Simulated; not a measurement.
# C7H12O2: results and run times by method

C7H12O2 (SMILES CC(=O)CC(=O)C(C)C) has 21 atoms, and is taken here as neutral and with spin multiplicity 1. A run at the CCSD(T)/def2-TZVPP level (447 basis functions) finished in 40 s, on one NVIDIA H100 GPU and 5 threads of an AMD EPYC 7R13 (Zen 3). Every run below took under a minute.

Neighbour distances: C–O 1.20 to 1.21 Å, C–C 1.50 to 1.53 Å, C–H 1.09 to 1.10 Å. Single points, computed with an electronic-structure code. Hardware for each run: one NVIDIA H100 GPU and 5 threads of an AMD EPYC 7R13 (Zen 3).

| Method | Basis | Energy (hartree) | Correlation energy (hartree) | HOMO–LUMO gap (eV) | Dipole (D) | Wall time | Notes |
| --- | --- | --- | --- | --- | --- | --- | --- |
| LDA | def2-TZVPP (447 functions) | −420.95141 | – | 3.38 | – | 16 s |  |
| BLYP-D4 | def2-TZVPP (447 functions) | −424.46127 | – | 3.49 | – | 17 s |  |
| B97M-V | def2-TZVPP (447 functions) | −424.55850 | – | 4.20 | – | 16 s |  |
| r²SCAN-D4 | def2-TZVPP (447 functions) | −424.35452 | – | 3.92 | 1.52 | 18 s | also forces |
| HSE06-D4 | def2-TZVPP (447 functions) | −424.08388 | – | 5.27 | – | 18 s |  |
| PBE0-D4 | def2-TZVPP (447 functions) | −424.10839 | – | 6.07 | – | 13 s |  |
| r²SCAN0-D4 | def2-TZVPP (447 functions) | −424.30396 | – | 6.38 | – | 17 s |  |
| B2PLYP | def2-TZVPP (447 functions) | −424.23696 | – | – | – | 23 s | 9 frozen orbitals |
| MP2 | def2-QZVPP (873 functions) | −423.72839 | −1.74697 | – | – | 31 s | 9 frozen orbitals |
| RPA@PBE | def2-TZVPP (447 functions) | −424.50310 | −2.64023 | – | – | 19 s | 9 frozen orbitals |
| CCSD(T) | def2-TZVPP (447 functions) | −423.72971 | −1.76738 | – | – | 40 s | 9 frozen orbitals |

No ratio to LDA/def2-TZVPP is drawn for the higher levels, because of different settings or a GPU on a shared host. A busy host probably lengthened several of these runs.

The CCSD(T)/def2-TZVPP run was launched with `dft run in.yaml --threads 5 --pin off --events-out ev --progress --plain --max-ram 66560MiB --backend cuda --devices 0, --max-vram 37GiB`.

Each time is the wall time of a single run on a host shared with other jobs, which makes it rough. Other jobs may have used the GPU too. The program was a development build of December 2026, and later builds may differ in speed. Unless noted, its times include a search for a lower state from other starts. Results belong to these settings; their convergence is not shown here.
